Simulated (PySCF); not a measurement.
# How long does PBE0 take for C4H5OP3?

C4H5OP3 (SMILES COc1pcpcp1) has 13 atoms, and is taken here as neutral and with spin multiplicity 1. An NMR calculation at the PBE0/pcSseg-1 level (182 basis functions) finished in 39 s in PySCF, on 1 thread of an Arm Neoverse N1. Every run below took under a minute.

Neighbour distances: C–P 1.72 to 1.77 Å, C–O 1.35 to 1.41 Å, C–H 1.10 Å. NMR calculations, run with PySCF 2.14.0 (with in-house routines). Settings: pcSseg-1 (182 functions); density fitting. Hardware for each run: 1 thread of an Arm Neoverse N1.
- KT3: 52 s; mean C shielding 27.9 ppm, mean H shielding 24.79 ppm, HOMO–LUMO gap 2.79 eV
- PBE0 (continuum solvent, water): 39 s; mean C shielding 14.2 ppm, mean H shielding 24.34 ppm, HOMO–LUMO gap 4.28 eV

No cost ratio is given, since the runs differ in settings.

Times are wall-clock times, each measured once on a host shared with other jobs, which makes it rough. The results hold for the settings shown, and need not be converged.
